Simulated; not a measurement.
Timings for Sn9O: PBE and PBE0

Sn9O has 10 atoms, and is taken here with a charge of −1 and with spin multiplicity 2. A run at the PBE0-D4/def2-SVP level (248 basis functions) took 22 s, on 4 threads of an AMD EPYC 9R45 (Zen 5). Every run below took under a minute.

Neighbour distances: Sn–Sn 2.92 to 3.35 Å, Sn–O 2.00 to 2.07 Å. Single points, computed with an electronic-structure code. Settings: def2-SVP (248 functions); unrestricted; no search from other starts; core potential. Each run used 4 threads of an AMD EPYC 9R45 (Zen 5).

Method   Energy (hartree)  Wall time  Notes
PBE-D4   −2004.30490       7.0 s      started from an earlier run
PBE0-D4  −2004.33534       22 s

No cost ratio is given, since the runs differ in settings.

The PBE0-D4 run was launched with:
    dft run in.yaml --threads 4 --pin off --events-out ev --progress --plain --max-ram 6963MiB

Each time is the wall time of a single run on a host shared with other jobs, which makes it rough. The times of the program are those of a development build of December 2026. The results hold for the settings shown, and need not be converged.
